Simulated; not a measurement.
# The cost of calculations on RbScO2

The system is a crystal of composition RbScO2. A relaxation of cell and atoms at the r²SCAN level (8 atoms, 9×9×2 k mesh) finished in 58 s, on 1 thread of an Arm Neoverse V2. Every run below took under a minute.

Starting cell: 8 atoms, space group P6_3/mmc, edges of 3.258, 3.258 and 12.803 Å, angles of 90°, 90° and 120°, 14.71 Å³ per atom. Relaxations of cell and atoms, run with an electronic-structure code. Settings: no spin polarisation. Hardware for each run: 1 thread of an Arm Neoverse V2.

| Method | Basis | k mesh | Relaxed volume (Å³/atom) | Gap (eV) | Wall time |
| --- | --- | --- | --- | --- | --- |
| PBE | PAW, 420 eV | 12×12×2 | 14.96 | 3.49 | 55 s |
| r²SCAN | PAW, 500 eV | 9×9×2 | 14.62 | 4.06 | 58 s |

No ratio is drawn from the two times, since the runs differ in settings.

The r²SCAN run was launched with `dft run input.yaml --threads 1 --pin off --max-ram 2560MiB --backend cpu --events-out ev --progress --plain --runs-dir out`.

Each time is the wall time of a single run on a shared host, where other jobs can slow it. The times of the program are those of a development build of December 2026. Gaps are read on the k mesh, which can miss the band edges. The results hold for the settings shown, and need not be converged.
